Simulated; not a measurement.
# The cost of calculations on CH5Si2

CH5Si2 has 8 atoms, and is taken here with a charge of +1 and with spin multiplicity 1. A run at the CCSD(T)/def2-TZVP level (135 basis functions) needed 21 s, on 1 thread of an Intel Xeon at 2.5 GHz (Skylake/Cascade Lake). Every run below took under a minute.

Neighbour distances: Si–C 1.84 to 2.02 Å, Si–H 1.46 Å, C–H 1.09 Å. Single points, run with an electronic-structure code. Hardware for each run: 1 thread of an Intel Xeon at 2.5 GHz (Skylake/Cascade Lake).

| Method | Basis | Energy (hartree) | Wall time | Notes |
| --- | --- | --- | --- | --- |
| r²SCAN-D4 | def2-SVP (75 functions) | −619.45221 | 3.6 s | no search from other starts |
| HF | STO-3G (28 functions) | −611.31589 | 0.35 s |  |

No cost ratio is given, since the runs differ in settings.

Another geometry was used too. Neighbour distances: Si–C 1.79 to 1.98 Å, Si–H 1.48 Å, C–H 1.11 Å. Single point, computed with an electronic-structure code. Settings: def2-TZVP (135 functions). CCSD(T) (11 frozen orbitals) took 21 s on 1 thread of an Intel Xeon at 2.5 GHz (Skylake/Cascade Lake). Result: energy −618.79001 hartree, correlation energy −0.42153 hartree.

The CCSD(T)/def2-TZVP run was launched with `dft run input.yaml --threads 1 --pin off --max-ram 2610MiB --events-out events.jsonl --progress --plain --runs-dir runs`.

Each time is the wall time of a single run on a shared host, where other jobs can slow it. The program was a development build of December 2026, and later builds may differ in speed. Unless noted, its times include a search for a lower state from other starts. Results belong to these settings; their convergence is not shown here.
